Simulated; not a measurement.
# Timings for CH2MgOSn: HF and r²SCAN

CH2MgOSn has 6 atoms, and is taken here as neutral and with spin multiplicity 1. A run at the r²SCAN-D4/def2-SVP level (82 basis functions) finished in 1.4 s, on 2 threads of an Arm Neoverse V2.

Neighbour distances: Mg–Sn 2.57 Å, Mg–C 2.28 Å, C–O 1.14 Å, Sn–H 1.84 Å. Single points, computed with an electronic-structure code. Each one ran with 2 threads of an Arm Neoverse V2.
- r²SCAN-D4 (def2-SVP, 82 functions; no search from other starts; core potential): 1.4 s; energy −528.67324 hartree
- HF (STO-3G, 48 functions): 0.30 s; energy −6272.68413 hartree

No ratio is drawn from the two times, since the runs differ in settings.

The r²SCAN-D4/def2-SVP run was launched with `dft run input.yaml --threads 2 --pin off --max-ram 4350MiB --events-out events.jsonl --progress --plain --runs-dir runs`.

Each time is the wall time of a single run on a shared host, where other jobs can slow it. The times of the program are those of a development build of December 2026. Unless noted, its times include a search for a lower state from other starts. Results belong to these settings; their convergence is not shown here.
